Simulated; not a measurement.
GeAsH2 at 11 levels of theory: results, times and hardware

GeAsH2 has 4 atoms, and is taken here as neutral and with spin multiplicity 6, which need not be its ground state. A run at the CCSDTQ/cc-pVDZ level (64 basis functions) needed 52 s, on one NVIDIA H100 GPU and 2 threads of an AMD EPYC 7R13 (Zen 3).

Neighbour distances: Ge–As 2.48 Å, Ge–H 1.56 Å. Single points, computed with an electronic-structure code.

Method    Basis                    Energy (hartree)  Correlation energy (hartree)  Wall time  Hardware                                            Notes
PBE       cc-pVDZ (64 functions)   −4313.09596       –                             3.5 s      1 thread, AMD EPYC 7R13 (Zen 3)                     unrestricted
r²SCAN    cc-pVDZ (64 functions)   −4313.73050       –                             4.1 s      1 thread, AMD EPYC 7R13 (Zen 3)                     unrestricted
HF        cc-pVDZ (64 functions)   −4310.46277       –                             1.5 s      1 thread, AMD EPYC 7R13 (Zen 3)                     unrestricted
B3LYP     cc-pVDZ (64 functions)   −4313.83424       –                             2.6 s      1 thread, AMD EPYC 7R13 (Zen 3)                     unrestricted
PBE0      cc-pVDZ (64 functions)   −4313.21957       –                             2.7 s      1 thread, AMD EPYC 7R13 (Zen 3)                     unrestricted
ωB97M-V   cc-pVDZ (64 functions)   −4313.50272       –                             10 s       1 thread, AMD EPYC 7R13 (Zen 3)                     unrestricted
B2PLYP    cc-pVDZ (64 functions)   −4312.90512       –                             2.9 s      1 thread, AMD EPYC 7R13 (Zen 3)                     28 frozen orbitals; unrestricted
RPA@PBE   cc-pVDZ (64 functions)   −4310.71675       −0.28787                      4.3 s      1 thread, AMD EPYC 7R13 (Zen 3)                     28 frozen orbitals; unrestricted
CCSD(T)   cc-pVDZ (64 functions)   −4310.63782       −0.17504                      6.5 s      1 thread, AMD EPYC 7R13 (Zen 3)                     28 frozen orbitals; unrestricted
CCSD(T)   cc-pVTZ (114 functions)  −4310.82495       −0.21589                      4.0 s      1 × NVIDIA H100 + 2 threads, AMD EPYC 7R13 (Zen 3)  28 frozen orbitals; unrestricted; also forces
CCSDT(Q)  cc-pVDZ (64 functions)   −4310.63896       −0.17618                      21 s       1 thread, AMD EPYC 7R13 (Zen 3)                     28 frozen orbitals; unrestricted
CCSDTQ    cc-pVDZ (64 functions)   −4310.63794       −0.17838                      52 s       1 × NVIDIA H100 + 2 threads, AMD EPYC 7R13 (Zen 3)  28 frozen orbitals; restricted open-shell

No ratio to PBE/cc-pVDZ is drawn for the higher levels, because of different hardware or settings or searches for a lower state. CCSDT(Q)/cc-pVDZ lies 1.14 millihartree below CCSD(T)/cc-pVDZ.

The CCSDTQ/cc-pVDZ run was launched with:
    dft run in.yaml --threads 2 --pin off --events-out ev --progress --plain --max-ram 24576MiB --backend cuda --devices 0, --max-vram 18GiB

Each time is the wall time of a single run on a shared host, where other jobs can slow it. Other jobs may have used the GPU too. The times of the program are those of a development build of December 2026. Unless noted, its times include a search for a lower state from other starts. The results hold for the settings shown, and need not be converged.
